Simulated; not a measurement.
# Timings for CH5BSi2: PBE, CCSD(T) and more

CH5BSi2 has 9 atoms, and is taken here as neutral and with spin multiplicity 1. A run at the CCSD(T)/def2-TZVPP level (216 basis functions) finished in 54 s, on 2 threads of an Arm Neoverse V2.

Neighbour distances include: Si–Si 2.48 Å, Si–C 1.74 to 1.81 Å, B–C 1.50 Å, Si–H 1.48 to 1.58 Å. Single points, run with an electronic-structure code. Settings: def2-TZVPP (216 functions). Each one ran with 2 threads of an Arm Neoverse V2.

| Method | Energy (hartree) | Correlation energy (hartree) | HOMO–LUMO gap (eV) | Wall time | Notes |
| --- | --- | --- | --- | --- | --- |
| PBE-D4 | −644.51532 | – | – | 2.3 s |  |
| r²SCAN-D4 | −644.81066 | – | – | 5.0 s |  |
| B3LYP-D4 | −644.96990 | – | – | 3.1 s |  |
| PBE0-D4 | −644.58005 | – | 5.23 | 3.5 s |  |
| ωB97M-V | −644.82814 | – | – | 10 s |  |
| CCSD(T) | −643.84955 | −0.56650 | – | 54 s | 12 frozen orbitals |

With matching settings and hardware, r²SCAN-D4 took about 2.2 times as long as PBE-D4, ωB97M-V about 4.4 times and CCSD(T) about 24 times.

The CCSD(T) run was launched with `dft run in.yaml --threads 2 --pin off --events-out ev --progress --plain --max-ram 4352MiB`.

Each time is the wall time of a single run on a shared host, where other jobs can slow it. The times of the program are those of a development build of December 2026. Unless noted, its times include a search for a lower state from other starts. The results hold for the settings shown, and need not be converged.
